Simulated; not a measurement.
# How long does MP2 take for C3HNS?

C3HNS (SMILES N#CC=C=S) has 6 atoms, and is taken here as neutral and with spin multiplicity 1. A geometry optimisation at the MP2/def2-TZVPP level (180 basis functions) took 57 s, on 2 threads of an Intel Xeon Platinum 8488C (Sapphire Rapids). Every run below took under five minutes.

Neighbour distances at the start: C–S 1.56 Å, C–N 1.18 Å, C–C 1.34 to 1.42 Å, C–H 1.11 Å. Geometry optimisations, run with an electronic-structure code.

| Method | Basis | Energy (hartree) | Dipole (D) | Wall time | Hardware | Notes |
| --- | --- | --- | --- | --- | --- | --- |
| PBE-D4 | def2-SVP (79 functions) | −567.17937 | 3.91 | 3.7 s | 2 threads, Intel Xeon Platinum 8488C (Sapphire Rapids) |  |
| r²SCAN-D4 | def2-TZVPP (180 functions) | −567.75048 | 4.20 | 11 s | 4 threads, Intel Xeon Platinum 8488C (Sapphire Rapids) |  |
| HF | 6-31G* (81 functions) | −566.08406 | 3.82 | 8.0 s | 2 threads, Intel Xeon Platinum 8488C (Sapphire Rapids) |  |
| B3LYP-D4 | def2-TZVPP (180 functions) | −567.90025 | 4.16 | 11 s | 4 threads, Intel Xeon Platinum 8488C (Sapphire Rapids) |  |
| PBE0-D4 | def2-TZVPP (180 functions) | −567.53105 | 4.15 | 22 s | 2 threads, Intel Xeon Platinum 8488C (Sapphire Rapids) |  |
| B2PLYP | def2-TZVPP (180 functions) | −567.61469 | – | 61 s | 4 threads, Arm Neoverse V1 | 9 frozen orbitals |

No ratio to PBE-D4/def2-SVP is drawn for the higher levels, since the runs differ in hardware or settings.

Neighbour distances at the start: C–S 1.54 Å, C–N 1.15 Å, C–C 1.32 to 1.41 Å, C–H 1.09 Å. Geometry optimisation, run with an electronic-structure code. Settings: def2-TZVPP (180 functions). MP2 (9 frozen orbitals) took 57 s on 2 threads of an Intel Xeon Platinum 8488C (Sapphire Rapids). Result: energy −566.98084 hartree, correlation energy −0.80959 hartree.

The MP2/def2-TZVPP run was launched with `dft run input.yaml --threads 2 --pin off --max-ram 5120MiB --backend cpu --events-out ev --progress --plain --runs-dir out`.

Times are wall-clock times, each measured once on a shared host, where other jobs can slow it. The program was a development build of December 2026, and later builds may differ in speed. Unless noted, its times include a search for a lower state from other starts. The results hold for the settings shown, and need not be converged.
